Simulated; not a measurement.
# The cost of calculations on C3H7FOZn

C3H7FOZn (SMILES CC(C)[O][Zn][F]) has 13 atoms, and is taken here as neutral and with spin multiplicity 1. A run at the CCSD(T)/def2-TZVPP level (317 basis functions) needed 16 s, on one NVIDIA H100 GPU and 2 threads of an AMD EPYC 7R13 (Zen 3).

Neighbour distances include: Zn–F 1.74 Å, Zn–O 1.76 Å, C–O 1.41 Å, C–C 1.52 Å. Single points, computed with an electronic-structure code. Hardware for each run: one NVIDIA H100 GPU and 2 threads of an AMD EPYC 7R13 (Zen 3).

| Method | Basis | Energy (hartree) | Correlation energy (hartree) | HOMO–LUMO gap (eV) | Dipole (D) | Wall time | Notes |
| --- | --- | --- | --- | --- | --- | --- | --- |
| PBE-D4 | def2-TZVPP (317 functions) | −2072.56692 | – | 4.16 | 2.39 | 7.5 s | also forces |
| r²SCAN-D4 | def2-TZVPP (317 functions) | −2073.00401 | – | 4.72 | 2.42 | 9.0 s | also forces |
| B3LYP-D4 | def2-TZVPP (317 functions) | −2073.23751 | – | 6.03 | 2.43 | 9.0 s | also forces |
| PBE0-D4 | def2-TZVPP (317 functions) | −2072.60016 | – | 6.60 | – | 11 s |  |
| ωB97X-V | def2-TZVPP (317 functions) | −2072.90600 | – | 11.06 | – | 11 s |  |
| B2PLYP | def2-TZVPP (317 functions) | −2072.67357 | – | – | – | 10 s | 14 frozen orbitals |
| MP2 | def2-QZVPP (595 functions) | −2071.64131 | −1.63597 | – | – | 7.5 s | 14 frozen orbitals |
| CCSD(T) | def2-TZVPP (317 functions) | −2071.50625 | −1.55911 | – | – | 16 s | 14 frozen orbitals |

No ratio to PBE-D4/def2-TZVPP is drawn for the higher levels, because of different settings or a GPU on a shared host.

Neighbour distances include: Zn–F 1.74 Å, Zn–O 1.76 Å, C–O 1.41 Å, C–C 1.52 Å. Single points, computed with an electronic-structure code. Settings: def2-TZVPP (317 functions). Each one ran with 4 threads of an Arm Neoverse V2.

| Method | Energy (hartree) | Correlation energy (hartree) | HOMO–LUMO gap (eV) | Wall time | Notes |
| --- | --- | --- | --- | --- | --- |
| revPBE-D4 | −2072.97635 | – | 4.19 | 4.0 s |  |
| RPA@PBE | −2072.09692 | −2.25076 | – | 13 s | 14 frozen orbitals |

With matching settings and hardware, RPA@PBE took about 3.2 times as long as revPBE-D4.

The CCSD(T)/def2-TZVPP run was launched with `dft run in.yaml --threads 2 --pin off --events-out ev --progress --plain --max-ram 32768MiB --backend cuda --devices 0, --max-vram 18GiB`.

Times are wall-clock times, each measured once on a host shared with other jobs, which makes it rough. Other jobs may have used the GPU too. The program was a development build of December 2026, and later builds may differ in speed. Unless noted, its times include a search for a lower state from other starts. Results belong to these settings; their convergence is not shown here.
